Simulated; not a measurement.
# Ga14P13H34 at 6 levels of theory: results, times and hardware

Ga14P13H34 has 61 atoms, and is taken here with a charge of −1 and with spin multiplicity 1. A run at the MP2/def2-SVP level (852 basis functions) needed 18 s, on one NVIDIA H100 GPU and 11 threads of an AMD EPYC 7R13 (Zen 3), building on an earlier run.

Neighbour distances: Ga–P 2.34 to 2.45 Å, Ga–H 1.57 to 1.60 Å, P–H 1.43 to 1.44 Å. Single points, run with an electronic-structure code. Settings: no search from other starts. Hardware for each run: one NVIDIA H100 GPU and 11 threads of an AMD EPYC 7R13 (Zen 3).

| Method | Basis | Energy (hartree) | Correlation energy (hartree) | HOMO–LUMO gap (eV) | Wall time | Notes |
| --- | --- | --- | --- | --- | --- | --- |
| PBE-D4 | def2-TZVP (1357 functions) | −31400.93902 | – | 3.60 | 9.0 s | density fitting; started from an earlier run |
| r²SCAN-D4 | def2-SVP (852 functions) | −31401.68210 | – | 4.21 | 6.5 s | density fitting; started from an earlier run |
| HF | STO-3G (403 functions) | −31013.28041 | – | 11.63 | 4.2 s | density fitting |
| PBE0-D4 | def2-TZVP (1357 functions) | −31401.91750 | – | 5.29 | 17 s | density fitting; started from an earlier run |
| MP2 | def2-SVP (852 functions) | −31375.47724 | −4.76184 | – | 18 s | 191 frozen orbitals; started from an earlier run |

No ratio to PBE-D4/def2-TZVP is drawn for r²SCAN-D4/def2-SVP, PBE0-D4/def2-TZVP or MP2/def2-SVP, because of different settings or a start from an earlier run.

Another geometry was used too. Neighbour distances: Ga–P 2.19 to 2.67 Å, Ga–H 1.29 to 1.71 Å, P–H 1.31 to 1.58 Å. The geometry need not be a minimum. Single point, computed with an electronic-structure code. Settings: STO-3G (403 functions); no search from other starts; density fitting. PBE-QIDH (191 frozen orbitals) took 11 s on one NVIDIA H100 GPU and 11 threads of an AMD EPYC 7R13 (Zen 3). Result: energy −31030.59886 hartree.

The MP2/def2-SVP run was launched with `dft run in.yaml --threads 11 --pin off --events-out ev --progress --plain --max-ram 174080MiB --backend cuda --devices 0, --max-vram 75GiB`.

Each time is the wall time of a single run on a shared host, where other jobs can slow it. The times of the program are those of a development build of December 2026. Results belong to these settings; their convergence is not shown here.
